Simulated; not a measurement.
# What PBE and HSE06 cost for LaScO3

The system is a crystal of composition LaScO3. A run at the HSE06 level (10 atoms, 2×4×4 k mesh) finished in 2.7 min, on 4 threads of an Arm Neoverse V2. Every run below took under five minutes.

Cell: 10 atoms, space group P2_1/m, edges of 6.730, 4.016 and 6.136 Å, angles of 90°, 73.6° and 90°, 15.92 Å³ per atom. Single points with forces, stress and bands on a path, computed with an electronic-structure code. Settings: no spin polarisation. Each run used 4 threads of an Arm Neoverse V2.
- PBE (plane waves to 420 eV with PAW; 4×6×4 mesh): 12 s; gap 3.92 eV, pressure 1.6 GPa, largest force 0.099 eV/Å
- r²SCAN (plane waves to 500 eV with PAW; 4×6×4 mesh; also fields on a grid): 16 s; gap 4.29 eV, pressure 0.0 GPa, largest force 0.003 eV/Å
- HSE06 (plane waves to 420 eV with PAW; 2×4×4 mesh; also fields on a grid): 2.7 min; gap 5.33 eV, pressure −0.9 GPa, largest force 0.076 eV/Å
- PBE0 (plane waves to 420 eV with PAW; 2×4×4 mesh): 2.5 min; gap 6.06 eV, pressure −0.9 GPa, largest force 0.067 eV/Å

No ratio to PBE is drawn for r²SCAN, HSE06 or PBE0, since the runs differ in settings.

Starting cell: 10 atoms, space group P2_1/m, edges of 6.856, 4.015 and 6.172 Å, angles of 90°, 72.9° and 90°, 16.24 Å³ per atom. Relaxation of cell and atoms, run with an electronic-structure code. Further output: fields on a grid. Settings: plane waves to 500 eV with PAW; a 4×6×4 k mesh; no spin polarisation. r²SCAN took 1.9 min on 4 threads of an Arm Neoverse V2. Result: relaxed volume 15.92 Å³/atom, gap 4.29 eV.

The HSE06 run was launched with `dft run input.yaml --threads 4 --pin off --max-ram 6451MiB --backend cpu --events-out ev --progress --plain --runs-dir out`.

Each time is the wall time of a single run on a shared host, where other jobs can slow it. The times of the program are those of a development build of December 2026. Gaps are read on the k mesh, which can miss the band edges. Results belong to these settings; their convergence is not shown here.
